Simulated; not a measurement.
# What PBE and CCSD(T) cost for GeH2O2Cl2

GeH2O2Cl2 has 7 atoms, and is taken here as neutral and with spin multiplicity 3, which need not be its ground state. A run at the CCSD(T)/def2-SVP level (106 basis functions) finished in 67 s, on 2 threads of an Arm Neoverse V1.

Neighbour distances: Ge–Cl 2.14 Å, Ge–O 1.74 Å, O–H 0.96 Å. Single points, run with an electronic-structure code. Settings: def2-TZVP (196 functions); unrestricted; no search from other starts. Each run used 4 threads of an Arm Neoverse V1.
- PBE-D4 (started from an earlier run): 4.8 s; energy −3148.25795 hartree
- r²SCAN-D4 (started from an earlier run): 13 s; energy −3148.94603 hartree
- PBE0-D4: 23 s; energy −3148.35268 hartree

No ratio to PBE-D4 is drawn for r²SCAN-D4 or PBE0-D4, because of different settings or a start from an earlier run.

Another geometry was used too. Neighbour distances: Ge–Cl 2.20 to 2.63 Å, Ge–O 1.78 to 1.86 Å, O–H 0.96 to 0.97 Å. Single points, run with an electronic-structure code. Settings: unrestricted. Hardware for each run: 2 threads of an Arm Neoverse V1.
- MP2 (def2-TZVPP, 222 functions; 21 frozen orbitals): 44 s; energy −3146.45046 hartree, correlation energy −1.08456 hartree
- CCSD(T) (def2-SVP, 106 functions; 21 frozen orbitals): 67 s; energy −3145.48290 hartree, correlation energy −0.89641 hartree

No cost ratio is given, since the runs differ in settings.

The CCSD(T)/def2-SVP run was launched with `dft run input.yaml --threads 2 --pin off --max-ram 5220MiB --events-out events.jsonl --progress --plain --runs-dir runs`.

Each time is the wall time of a single run on a shared host, where other jobs can slow it. The program was a development build of December 2026, and later builds may differ in speed. Unless noted, its times include a search for a lower state from other starts. Results belong to these settings; their convergence is not shown here.
